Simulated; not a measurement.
# SiAsH2: results and run times by method

SiAsH2 has 4 atoms, and is taken here with a charge of +1 and with spin multiplicity 1. A run at the CCSDT(Q)/cc-pVDZ level (55 basis functions) finished in 18 s, on 1 thread of an Arm Neoverse V1. Every run below took under a minute.

Neighbour distances: Si–As 2.17 Å, As–H 1.52 Å, Si–H 1.50 Å. Single points, run with an electronic-structure code. Each run used 1 thread of an Arm Neoverse V1.

| Method | Basis | Energy (hartree) | Correlation energy (hartree) | Wall time | Notes |
| --- | --- | --- | --- | --- | --- |
| PBE | cc-pVDZ (55 functions) | −2525.67208 | – | 9.5 s | unrestricted |
| B97M-V | cc-pVDZ (55 functions) | −2525.66332 | – | 49 s | unrestricted |
| r²SCAN | cc-pVDZ (55 functions) | −2526.11397 | – | 37 s | unrestricted; also forces |
| HF | cc-pVDZ (55 functions) | −2523.92385 | – | 5.5 s | unrestricted |
| B3LYP | cc-pVDZ (55 functions) | −2526.21615 | – | 13 s | unrestricted |
| PBE0 | cc-pVDZ (55 functions) | −2525.75696 | – | 21 s | unrestricted; also forces |
| ωB97X-V | cc-pVDZ (55 functions) | −2525.88639 | – | 46 s | unrestricted |
| B2PLYP | cc-pVDZ (55 functions) | −2525.59930 | – | 20 s | 19 frozen orbitals; unrestricted |
| RPA@PBE | cc-pVDZ (55 functions) | −2524.22046 | −0.35309 | 17 s | 19 frozen orbitals; unrestricted |
| SC-NEVPT2(10,7) | 6-31G* (58 functions) | −2523.77882 | – | 3.5 s | frozen core |
| CCSD(T) | cc-pVDZ (55 functions) | −2524.12410 | −0.24150 | 4.1 s | 19 frozen orbitals; also forces |
| CCSDT | cc-pVDZ (55 functions) | −2524.12555 | −0.24296 | 56 s | 19 frozen orbitals; also forces |
| CCSDT(Q) | cc-pVDZ (55 functions) | −2524.12702 | −0.24442 | 18 s | 19 frozen orbitals |

No ratio to PBE/cc-pVDZ is drawn for the higher levels, because of different settings or searches for a lower state. ⟨S²⟩ of the unrestricted determinant reaches 1.03, against 0.00 for a pure spin state. CCSDT(Q)/cc-pVDZ lies 2.92 millihartree below CCSD(T)/cc-pVDZ.

The CCSDT(Q)/cc-pVDZ run was launched with `dft run in.yaml --threads 1 --pin off --events-out ev --progress --plain --max-ram 2393MiB`.

Times are wall-clock times, each measured once on a host shared with other jobs, which makes it rough. The times of the program are those of a development build of December 2026. Unless noted, its times include a search for a lower state from other starts. Results belong to these settings; their convergence is not shown here.
